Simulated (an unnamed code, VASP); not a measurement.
# RbBH4: PBEsol and r²SCAN

The system is a crystal of composition RbBH4. A relaxation of cell and atoms at the r²SCAN+rVV10 level (6 atoms, 8×8×4 k mesh) took 12 min in VASP, with 1 MPI rank on an AMD EPYC (Zen 5).

Starting cell: 6 atoms, space group P4/mmm, edges of 3.133, 3.133 and 5.543 Å, angles of 90°, 9.07 Å³ per atom. Relaxation of cell and atoms, computed with VASP 6.6.1. Settings: plane waves to 550 eV with PAW (B, H, Rb_sv); an 8×8×4 k mesh; no spin polarisation. r²SCAN+rVV10 took 12 min with 1 MPI rank on an AMD EPYC (Zen 5). Result: relaxed volume 9.51 Å³/atom, no gap.

The time of r²SCAN+rVV10 includes a first relaxation with PBE, which took 94 s.

Starting cell: 6 atoms, space group P4/mmm, edges of 3.631, 3.631 and 6.247 Å, angles of 90°, 13.73 Å³ per atom. Relaxation of cell and atoms, run with the unnamed code. Settings: plane waves to 420 eV with PAW; a 6×6×4 k mesh; no spin polarisation; PBEsol. Result: relaxed volume 8.80 Å³/atom, gap 0.13 eV.

Each step of the r²SCAN+rVV10 run was launched with `mpirun -np 1 vasp_std > vasp.out`.

Times are wall-clock times, each measured once on a shared host, where other jobs can slow it. The unnamed code was a development build of December 2026. Gaps are read on the k mesh, which can miss the band edges. Results belong to these settings; their convergence is not shown here.
